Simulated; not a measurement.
# Timings for C3H6N3O3V: PBE, MP2 and more

C3H6N3O3V has 16 atoms, and is taken here as neutral and with spin multiplicity 1. A run at the MP2/def2-TZVP level (360 basis functions) finished in 50 s, on 4 threads of an Intel Xeon 6975P-C (Granite Rapids), building on an earlier run.

Neighbour distances: V–O 2.14 to 2.19 Å, V–C 1.98 to 2.00 Å, C–N 1.19 Å, O–H 0.98 Å. Single points, computed with an electronic-structure code. Settings: def2-TZVP (360 functions); no search from other starts; started from an earlier run. Hardware for each run: 4 threads of an Intel Xeon 6975P-C (Granite Rapids).

| Method | Energy (hartree) | Correlation energy (hartree) | HOMO–LUMO gap (eV) | Wall time | Notes |
| --- | --- | --- | --- | --- | --- |
| PBE-D4 | −1451.28100 | – | – | 3.8 s |  |
| r²SCAN-D4 | −1451.76255 | – | – | 7.0 s |  |
| HF | −1448.09464 | – | 12.71 | 18 s |  |
| PBE0-D4 | −1451.26229 | – | 2.49 | 19 s |  |
| ωB97X-V | −1451.74400 | – | 7.45 | 38 s |  |
| MP2 | −1450.26347 | −2.16881 | – | 50 s | 14 frozen orbitals |

No ratio to PBE-D4 is drawn for the higher levels, because of a start from an earlier run.

The MP2 run was launched with `dft run in.yaml --threads 4 --pin off --events-out ev --progress --plain --max-ram 9574MiB`.

Each time is the wall time of a single run on a shared host, where other jobs can slow it. The program was a development build of December 2026, and later builds may differ in speed. The results hold for the settings shown, and need not be converged.
